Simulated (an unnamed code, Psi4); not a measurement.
# The cost of calculations on CH3ClSn

CH3ClSn (SMILES [CH3][Sn][Cl]) has 6 atoms, and is taken here as neutral and with spin multiplicity 1. A run at the CCSD(T)/def2-TZVPP level (165 basis functions) finished in 20 s in the unnamed code, on 4 threads of an Arm Neoverse V2.

Neighbour distances: Sn–Cl 2.38 Å, Sn–C 2.18 Å, C–H 1.09 Å. Single points, computed with the unnamed code. Settings: core potential. Each one ran with 4 threads of an Arm Neoverse V2.

| Method | Basis | Energy (hartree) | Correlation energy (hartree) | HOMO–LUMO gap (eV) | Dipole (D) | Wall time | Notes |
| --- | --- | --- | --- | --- | --- | --- | --- |
| BLYP-D4 | def2-TZVPP (165 functions) | −714.42834 | – | 2.16 | – | 0.95 s |  |
| revPBE-D4 | def2-TZVPP (165 functions) | −714.45654 | – | 2.28 | – | 0.95 s |  |
| B97M-V | def2-TZVPP (165 functions) | −714.37118 | – | 2.45 | – | 3.8 s |  |
| r²SCAN-D4 | def2-TZVPP (165 functions) | −714.51574 | – | 2.57 | 2.80 | 2.2 s | also forces |
| HSE06-D4 | def2-TZVPP (165 functions) | −714.28648 | – | 3.22 | – | 1.4 s |  |
| PBE0-D4 | def2-TZVPP (165 functions) | −714.29840 | – | 3.97 | – | 1.1 s |  |
| ωB97X-V | def2-TZVPP (165 functions) | −714.38826 | – | 8.02 | – | 3.3 s |  |
| B2PLYP | def2-TZVPP (165 functions) | −714.11461 | – | – | – | 2.2 s | 10 frozen orbitals |
| MP2 | def2-QZVPP (299 functions) | −713.48015 | −0.91915 | – | – | 5.5 s | 10 frozen orbitals |
| RPA@PBE | def2-TZVPP (165 functions) | −713.54748 | −1.04352 | – | – | 2.2 s | 10 frozen orbitals |
| CCSD(T) | def2-TZVPP (165 functions) | −713.26754 | −0.72335 | – | – | 20 s | 10 frozen orbitals |

At the same numerical settings on the same kind of machine, B2PLYP/def2-TZVPP took about 0.57 times as long as B97M-V/def2-TZVPP, RPA@PBE/def2-TZVPP about 0.59 times and CCSD(T)/def2-TZVPP about 5.3 times. A ratio under one can come from fewer iterations or a quieter host. No ratio to B97M-V/def2-TZVPP is drawn for MP2/def2-QZVPP, since the runs differ in settings.

Neighbour distances: Sn–Cl 2.38 Å, Sn–C 2.18 Å, C–H 1.09 Å. Single points, run with Psi4 1.11. Settings: density fitting; core potential. Each one ran with 2 threads of an Intel Xeon Platinum 8375C (Ice Lake).

| Method | Basis | Energy (hartree) | Correlation energy (hartree) | HOMO–LUMO gap (eV) | Dipole (D) | Notes |
| --- | --- | --- | --- | --- | --- | --- |
| PBE-D4 | def2-TZVPP (165 functions) | −714.24884 | – | 2.23 | 2.69 |  |
| r²SCAN-D4 | def2-TZVPP (165 functions) | −714.51587 | – | 2.57 | 2.80 |  |
| ωB97M-V | def2-TZVPP (165 functions) | −714.39414 | – | 7.81 | 2.94 |  |
| MP2 | def2-QZVPP (299 functions) | −713.47978 | −0.91888 | – | – | 10 frozen orbitals; density fitting for correlation |
| CCSD(T) | def2-TZVPP (165 functions) | −713.26800 | −0.72389 | – | – | 10 frozen orbitals; density fitting for correlation |

No ratio to PBE-D4/def2-TZVPP is drawn for the higher levels, since the runs differ in settings.

The CCSD(T)/def2-TZVPP (unnamed code) run was launched with `dft run in.yaml --threads 4 --pin off --events-out ev --progress --plain --max-ram 10444MiB`.

Times are wall-clock times, each measured once on a host shared with other jobs, which makes it rough. The unnamed code was a development build of December 2026, and later builds may differ in speed. Unless noted, its times include a search for a lower state from other starts. Results belong to these settings; their convergence is not shown here.
